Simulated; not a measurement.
# Si48C46P: results and run times by method

The system is a supercell of composition Si48C46P. A run at the HSE06 level (95 atoms, 1×1×1 shifted k mesh) took 51 s, on one NVIDIA H100 GPU and 4 threads of an AMD EPYC 7R13 (Zen 3).

Cell: 95 atoms, edges of 9.234, 10.663 and 10.076 Å, angles of 90°, 10.44 Å³ per atom. Single points with forces, populations and analysis of states, run with an electronic-structure code. Settings: a 1×1×1 shifted k mesh; spin-polarised; symmetry off. Each run used one NVIDIA H100 GPU and 4 threads of an AMD EPYC 7R13 (Zen 3).

| Method | Basis | Gap (eV) | Largest force (eV/Å) | Net moment (μB) | Wall time | Notes |
| --- | --- | --- | --- | --- | --- | --- |
| r²SCAN | PAW, 500 eV | 0.89 | 0.189 | 1.00 | 9.2 s |  |
| HSE06 | PAW, 420 eV | – | 0.192 | – | 51 s | also fields on a grid |

No ratio is drawn from the two times, since the runs differ in settings. At one k point in this cell, the results of HSE06 may be off.

The HSE06 run was launched with `dft run in.yaml --threads 4 --pin off --max-ram 38950MiB --runs-dir r --events-out ev --progress --plain --backend cuda --devices 0, --max-vram 37GiB`.

Times are wall-clock times, each measured once on a shared host, where other jobs can slow it. Other jobs may have used the GPU too. The times of the program are those of a development build of December 2026. With spin, its times can include a search for a lower state. Gaps lie between the cell's highest filled and lowest empty level on the k mesh. Results belong to these settings; their convergence is not shown here.
